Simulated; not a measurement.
# C4H6FO2 at 3 levels of theory: results, times and hardware

C4H6FO2 (SMILES CC(CF)OC#[O+]) has 13 atoms, and is taken here with a charge of +1 and with spin multiplicity 1. A run at the CCSD(T)/def2-SVP level (128 basis functions) needed 23 s, on 2 threads of an Intel Xeon.

Neighbour distances: C–F 1.37 Å, C–O 1.13 to 1.68 Å, C–C 1.48 to 1.49 Å, C–H 1.10 to 1.11 Å. Single points, computed with an electronic-structure code. Each one ran with 2 threads of an Intel Xeon.
- MP2 (def2-TZVPP, 301 functions; 7 frozen orbitals): 14 s; energy −405.35643 hartree, correlation energy −1.33909 hartree
- CCSD(T) (def2-SVP, 128 functions; 7 frozen orbitals): 23 s; energy −404.68025 hartree, correlation energy −1.14699 hartree

No ratio is drawn from the two times, since the runs differ in settings.

Another geometry was used too. Neighbour distances: C–F 1.37 Å, C–O 1.12 to 1.54 Å, C–C 1.50 to 1.52 Å, C–H 1.09 to 1.10 Å. Single point, run with an electronic-structure code. Settings: def2-SVP (128 functions); no search from other starts. r²SCAN-D4 took 2.8 s on 2 threads of an Intel Xeon. Result: energy −405.49762 hartree.

The CCSD(T)/def2-SVP run was launched with `dft run input.yaml --threads 2 --pin off --max-ram 4350MiB --events-out events.jsonl --progress --plain --runs-dir runs`.

Each time is the wall time of a single run on a host shared with other jobs, which makes it rough. The times of the program are those of a development build of December 2026. Unless noted, its times include a search for a lower state from other starts. The results hold for the settings shown, and need not be converged.
